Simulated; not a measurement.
# CrAl31P32: results and run times by method

The system is a supercell of composition CrAl31P32 with a charge of +3 per cell. A run at the HSE06 level (64 atoms, 1×1×1 shifted k mesh) took 4.6 min, on 7 threads of an Arm Neoverse V2. Every run below took under five minutes.

Cell: 64 atoms, edges of 10.940 Å, angles of 90°, 20.46 Å³ per atom. Single point with forces, populations and analysis of states, computed with an electronic-structure code. Settings: plane waves to 420 eV with PAW; a 1×1×1 shifted k mesh; no spin polarisation; symmetry off. HSE06 took 4.6 min on 7 threads of an Arm Neoverse V2. Result: gap 0.84 eV, largest force 0.279 eV/Å.

Starting cell: 64 atoms, edges of 10.940 Å, angles of 90°, 20.46 Å³ per atom. Its atoms' positions may differ from those above. Relaxation of the atoms, run with an electronic-structure code. Further output: populations. Settings: plane waves to 420 eV with PAW; a 1×1×1 shifted k mesh; no spin polarisation; symmetry off. PBEsol took 40 s on 7 threads of an Arm Neoverse V2. Result: gap 0.39 eV.

The HSE06 run was launched with `dft run in.yaml --threads 7 --pin off --max-ram 13300MiB --runs-dir r --events-out ev --progress --plain`.

Times are wall-clock times, each measured once on a host shared with other jobs, which makes it rough. The times of the program are those of a development build of December 2026. Gaps lie between the cell's highest filled and lowest empty level on the k mesh. Results belong to these settings; their convergence is not shown here.
